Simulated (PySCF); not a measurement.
# The cost of calculations on C2H2Br2F

C2H2Br2F (SMILES F[C](Br)CBr) has 7 atoms, and is taken here as neutral and with spin multiplicity 2. A run at the M06-2X/def2-TZVP level (201 basis functions) needed 36 s in PySCF, on 1 thread of an Arm Neoverse V1. Every run below took under a minute.

Neighbour distances: C–Br 1.86 to 2.00 Å, C–F 1.32 Å, C–C 1.46 Å, C–H 1.09 to 1.10 Å. Single points, computed with PySCF 2.14.0 (with in-house routines). Settings: unrestricted; density fitting. Each run used 1 thread of an Arm Neoverse V1.
- LC-ωPBE (6-31G*, 110 functions): 15 s; energy −5324.06889 hartree, dipole 1.92 D
- M06-2X (def2-TZVP, 201 functions): 36 s; energy −5325.58784 hartree, dipole 1.84 D

No cost ratio is given, since the runs differ in settings.

Times are wall-clock times, each measured once on a shared host, where other jobs can slow it. Results belong to these settings; their convergence is not shown here.
